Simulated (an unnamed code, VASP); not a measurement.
YbTl: results and run times by method

The system is a periodic cell of composition YbTl. A run at the r²SCAN level (32 atoms, 3×3×3 k mesh) took 14 s in the unnamed code, on 8 threads of an AMD EPYC 9R45 (Zen 5).

Cell: 32 atoms, space group Pm-3m, edges of 10.632 Å, angles of 60°, 26.56 Å³ per atom. Single point with fields on a grid, run with VASP 6.6.1. Settings: plane waves to 600 eV with PAW (Tl_d, Yb); a 3×3×3 k mesh; no spin polarisation; PBEsol. Result: no gap, pressure 0.0 GPa.

Another cell: 32 atoms, space group Pm-3m, edges of 10.733 Å, angles of 60°, 27.32 Å³ per atom. Single point with forces, stress and fields on a grid, computed with the unnamed code. Settings: plane waves to 500 eV with PAW; a 3×3×3 k mesh; no spin polarisation. r²SCAN took 14 s on 8 threads of an AMD EPYC 9R45 (Zen 5). Result: no gap, pressure 0.1 GPa.

The r²SCAN run was launched with:
    dft run input.yaml --threads 8 --pin off --max-ram 14336MiB --backend cpu --events-out ev --progress --plain --runs-dir out

Each time is the wall time of a single run on a shared host, where other jobs can slow it. The times of the unnamed code are those of a development build of December 2026. Results belong to these settings; their convergence is not shown here.
